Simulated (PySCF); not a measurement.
# C6H5N at 2 levels of theory: results, times and hardware

C6H5N (SMILES C#CC(=C)CC#N) has 12 atoms, and is taken here as neutral and with spin multiplicity 1. An NMR calculation at the PBE0/pcSseg-1 level (144 basis functions) needed 13 s in PySCF, on 1 thread of an Arm Neoverse V2.

Neighbour distances: C–N 1.14 Å, C–C 1.20 to 1.51 Å, C–H 1.05 to 1.09 Å. NMR calculations, computed with PySCF 2.14.0 (with in-house routines). Settings: pcSseg-1 (144 functions); density fitting. Each run used 1 thread of an Arm Neoverse V2.

| Method | Mean C shielding (ppm) | Mean H shielding (ppm) | HOMO–LUMO gap (eV) | Wall time | Notes |
| --- | --- | --- | --- | --- | --- |
| OLYP | 89.8 | 27.62 | 4.28 | 17 s |  |
| PBE0 | 88.2 | 27.54 | 6.26 | 13 s | also field gradients |

No cost ratio is given, since the runs differ in settings.

Each time is the wall time of a single run on a shared host, where other jobs can slow it. Results belong to these settings; their convergence is not shown here.
